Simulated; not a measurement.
# What PBE and r²SCAN cost for MgPb26Se27

The system is a supercell of composition MgPb26Se27. A run at the r²SCAN level (54 atoms, 2×2×2 k mesh) needed 61 s, on 4 threads of an AMD EPYC 9R45 (Zen 5). Every run below took under five minutes.

Starting cell: 54 atoms, edges of 12.985 Å, angles of 60°, 28.67 Å³ per atom. Relaxation of the atoms, run with an electronic-structure code. Further output: populations and field gradients. Settings: plane waves to 420 eV with PAW; a 2×2×2 k mesh; no spin polarisation. PBE took 2.4 min on 4 threads of an Intel Xeon Platinum 8488C (Sapphire Rapids). Result: gap 0.43 eV.

Cell: 54 atoms, edges of 12.985 Å, angles of 60°, 28.67 Å³ per atom. Its atoms' positions may differ from those above. Single point with forces, stress, populations and field gradients, run with an electronic-structure code. Settings: plane waves to 500 eV with PAW; a 2×2×2 k mesh; no spin polarisation. r²SCAN took 61 s on 4 threads of an AMD EPYC 9R45 (Zen 5). Result: gap 0.71 eV, pressure 0.9 GPa, largest force 0.023 eV/Å.

The r²SCAN run was launched with `dft run input.yaml --threads 4 --pin off --max-ram 10240MiB --backend cpu --events-out ev --progress --plain --runs-dir out`.

Each time is the wall time of a single run on a shared host, where other jobs can slow it. The times of the program are those of a development build of December 2026. Gaps lie between the cell's highest filled and lowest empty level on the k mesh. Results belong to these settings; their convergence is not shown here.
